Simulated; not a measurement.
# The cost of calculations on C7B2

C7B2 has 9 atoms, and is taken here with a charge of +1 and with spin multiplicity 2. A run at the PBE0-D4/def2-TZVP level (279 basis functions) needed 17 s, on 4 threads of an Intel Xeon 6975P-C (Granite Rapids). Every run below took under a minute.

Neighbour distances: C–C 1.24 to 1.38 Å, B–C 1.39 to 1.51 Å, B–B 1.87 Å. Single points, computed with an electronic-structure code. Settings: def2-TZVP (279 functions); unrestricted; no search from other starts. Each run used 4 threads of an Intel Xeon 6975P-C (Granite Rapids).

| Method | Energy (hartree) | Wall time | Notes |
| --- | --- | --- | --- |
| PBE-D4 | −315.48590 | 8.0 s | started from an earlier run |
| BHLYP-D4 | −315.67500 | 16 s | started from an earlier run |
| PBE0-D4 | −315.47028 | 17 s |  |

No ratio to PBE-D4 is drawn for BHLYP-D4 or PBE0-D4, because of different settings or a start from an earlier run. ⟨S²⟩ of the unrestricted determinant reaches 1.05, against 0.75 for a pure spin state.

The PBE0-D4 run was launched with `dft run in.yaml --threads 4 --pin off --events-out ev --progress --plain --max-ram 4787MiB`.

Times are wall-clock times, each measured once on a host shared with other jobs, which makes it rough. The times of the program are those of a development build of December 2026. Results belong to these settings; their convergence is not shown here.
